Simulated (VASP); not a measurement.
# AcBi: results and run times by method

The system is a crystal of composition AcBi. A run at the HSE06 level (2 atoms, 6×6×6 k mesh) finished in 77 min in VASP, with 1 MPI rank on an Intel Xeon.

Cell: 2 atoms, space group Pm-3m, edges of 4.184 Å, angles of 90°, 36.61 Å³ per atom. Single points, computed with VASP 6.6.1. Settings: no spin polarisation. Each one ran with 1 MPI rank on an Intel Xeon.
- PBE (plane waves to 500 eV with PAW (Ac, Bi_d); 6×6×6 mesh): 32 s; no gap, pressure −0.1 GPa
- r²SCAN (plane waves to 800 eV with PAW (Ac, Bi_d); 8×8×8 mesh): 3.2 min; no gap, pressure −0.1 GPa
- HSE06 (plane waves to 400 eV with PAW (Ac, Bi_d); 6×6×6 mesh): 77 min; no gap, pressure −0.7 GPa

No ratio to PBE is drawn for r²SCAN or HSE06, since the runs differ in settings. The times of r²SCAN and HSE06 include a first step with PBE, which took 41 s and 11 s.

Each step of the HSE06 run was launched with `mpirun -np 1 vasp_std > vasp.out`.

Times are wall-clock times, each measured once on a host shared with other jobs, which makes it rough. Results belong to these settings; their convergence is not shown here.
